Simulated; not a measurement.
What HF and r²SCAN cost for GeSiHClF

GeSiHClF (SMILES [F][GeH]=[Si+]Cl) has 5 atoms, and is taken here with a charge of +1 and with spin multiplicity 1. A run at the r²SCAN-D4/def2-SVP level (87 basis functions) took 1.6 s, on 2 threads of an Intel Xeon Platinum 8259CL (Cascade Lake). Every run below took under ten seconds.

Neighbour distances: Ge–Si 2.71 Å, Ge–F 1.78 Å, Si–Cl 1.94 Å, Ge–H 1.64 Å. Single points, computed with an electronic-structure code. Each one ran with 2 threads of an Intel Xeon Platinum 8259CL (Cascade Lake).

Method     Basis                    Energy (hartree)  HOMO–LUMO gap (eV)  Wall time  Notes
r²SCAN-D4  def2-SVP (87 functions)  −2926.17682       2.50                1.6 s      no search from other starts
HF         STO-3G (42 functions)    −2890.33727       –                   0.36 s

No cost ratio is given, since the runs differ in settings.

The r²SCAN-D4/def2-SVP run was launched with:
    dft run input.yaml --threads 2 --pin off --max-ram 4350MiB --events-out events.jsonl --progress --plain --runs-dir runs

Times are wall-clock times, each measured once on a host shared with other jobs, which makes it rough. The program was a development build of December 2026, and later builds may differ in speed. Unless noted, its times include a search for a lower state from other starts. The results hold for the settings shown, and need not be converged.
